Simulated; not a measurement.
Ga3BiN2: results and run times by method

The system is a crystal of composition Ga3BiN2. A run at the HSE06 level (6 atoms, 6×6×6 k mesh) finished in 2.3 min, on 4 threads of an Arm Neoverse V1.

Cell: 6 atoms, space group I-4m2, edges of 10.313 Å, angles of 162.2°, 162.2° and 25.3°, 17.05 Å³ per atom. Single points with forces and stress, run with an electronic-structure code. Settings: plane waves to 420 eV with PAW; no spin polarisation. Hardware for each run: 4 threads of an Arm Neoverse V1.

Method  k mesh  Gap (eV)  Pressure (GPa)  Largest force (eV/Å)  Wall time
PBEsol  8×8×8   none      −0.9            0.088                 6.8 s
HSE06   6×6×6   none      −0.5            0.260                 2.3 min

No cost ratio is given, since the runs differ in settings.

The HSE06 run was launched with:
    dft run input.yaml --threads 4 --pin off --max-ram 4608MiB --backend cpu --events-out ev --progress --plain --runs-dir out

Each time is the wall time of a single run on a host shared with other jobs, which makes it rough. The times of the program are those of a development build of December 2026. The 6×6×6 mesh is coarse, and a denser one would cost more. Results belong to these settings; their convergence is not shown here.
